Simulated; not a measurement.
# What PBEsol and r²SCAN cost for Ba2PCl

The system is a crystal of composition Ba2PCl. A relaxation of cell and atoms at the r²SCAN+rVV10 level (4 atoms, 6×6×4 k mesh) took 47 s, on 2 threads of an Arm Neoverse V2.

Starting cell: 4 atoms, space group P-6m2, edges of 5.424, 5.424 and 6.293 Å, angles of 90°, 90° and 120°, 40.09 Å³ per atom. Relaxation of cell and atoms, run with an electronic-structure code. Settings: plane waves to 500 eV with PAW; a 6×6×4 k mesh; no spin polarisation. r²SCAN+rVV10 took 47 s on 2 threads of an Arm Neoverse V2. Result: relaxed volume 41.31 Å³/atom, gap 0.74 eV.

Starting cell: 4 atoms, space group P3m1, edges of 4.684, 4.684 and 7.565 Å, angles of 90°, 90° and 120°, 35.94 Å³ per atom. Relaxation of cell and atoms, computed with an electronic-structure code. Settings: plane waves to 420 eV with PAW; a 6×6×4 k mesh; no spin polarisation. PBEsol took 45 s on 2 threads of an Arm Neoverse V2. Result: relaxed volume 40.09 Å³/atom, gap 0.53 eV.

The r²SCAN+rVV10 run was launched with `dft run input.yaml --threads 2 --pin off --max-ram 2211MiB --backend cpu --events-out ev --progress --plain --runs-dir out`.

Times are wall-clock times, each measured once on a shared host, where other jobs can slow it. The times of the program are those of a development build of December 2026. Gaps are read on the k mesh, which can miss the band edges. Results belong to these settings; their convergence is not shown here.
